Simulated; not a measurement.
# C2H7FSi: results and run times by method

C2H7FSi (SMILES FCC[SiH3]) has 11 atoms, and is taken here as neutral and with spin multiplicity 3, which need not be its ground state. A run at the CCSD/def2-mTZVPP level (124 basis functions) took 7.2 min, on 2 threads of an Arm Neoverse V1. Every run below took under ten minutes.

Neighbour distances include: Si–C 1.89 Å, C–F 1.39 Å, C–C 1.51 Å, Si–H 1.48 to 1.49 Å. Single points, computed with an electronic-structure code. Settings: unrestricted. Each run used 2 threads of an Arm Neoverse V1.
- B97 (cc-pVDZ, 95 functions; no search from other starts): 65 s; energy −469.34854 hartree
- CCSD (def2-mTZVPP, 124 functions; 8 frozen orbitals): 7.2 min; energy −468.59899 hartree, correlation energy −0.66157 hartree

No ratio is drawn from the two times, since the runs differ in settings.

The CCSD/def2-mTZVPP run was launched with `dft run in.yaml --threads 2 --pin off --events-out ev --progress --plain --max-ram 4352MiB`.

Each time is the wall time of a single run on a host shared with other jobs, which makes it rough. The program was a development build of December 2026, and later builds may differ in speed. Unless noted, its times include a search for a lower state from other starts. The results hold for the settings shown, and need not be converged.
